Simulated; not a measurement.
# How long does CCSD(T) take for C2H11BN2Si?

C2H11BN2Si (SMILES CC[SiH2]NBN) has 17 atoms, and is taken here as neutral and with spin multiplicity 1. A run at the CCSD(T)/def2-SVP level (143 basis functions) needed 6.3 s, on 4 threads of an Intel Xeon 6975P-C (Granite Rapids). Every run below took under ten seconds.

Neighbour distances include: Si–N 1.75 Å, Si–C 1.88 Å, C–C 1.53 Å, B–N 1.41 to 1.43 Å. Single points, computed with an electronic-structure code. Each run used 4 threads of an Intel Xeon 6975P-C (Granite Rapids).

| Method | Basis | Energy (hartree) | Correlation energy (hartree) | Wall time | Notes |
| --- | --- | --- | --- | --- | --- |
| MP2 | def2-TZVPP (351 functions) | −505.88238 | −1.00762 | 4.8 s | 10 frozen orbitals |
| CCSD(T) | def2-SVP (143 functions) | −505.44070 | −0.91480 | 6.3 s | 10 frozen orbitals |

No ratio is drawn from the two times, since the runs differ in settings.

Another geometry was used too. Neighbour distances include: Si–N 1.73 Å, Si–C 1.90 Å, C–C 1.52 Å, B–N 1.40 to 1.42 Å. Single point, run with an electronic-structure code. Settings: def2-SVP (143 functions); no search from other starts. r²SCAN-D4 took 0.92 s on 4 threads of an Intel Xeon 6975P-C (Granite Rapids). Result: energy −506.37720 hartree.

The CCSD(T)/def2-SVP run was launched with `dft run input.yaml --threads 4 --pin off --max-ram 7830MiB --events-out events.jsonl --progress --plain --runs-dir runs`.

Times are wall-clock times, each measured once on a host shared with other jobs, which makes it rough. The times of the program are those of a development build of December 2026. Unless noted, its times include a search for a lower state from other starts. Results belong to these settings; their convergence is not shown here.
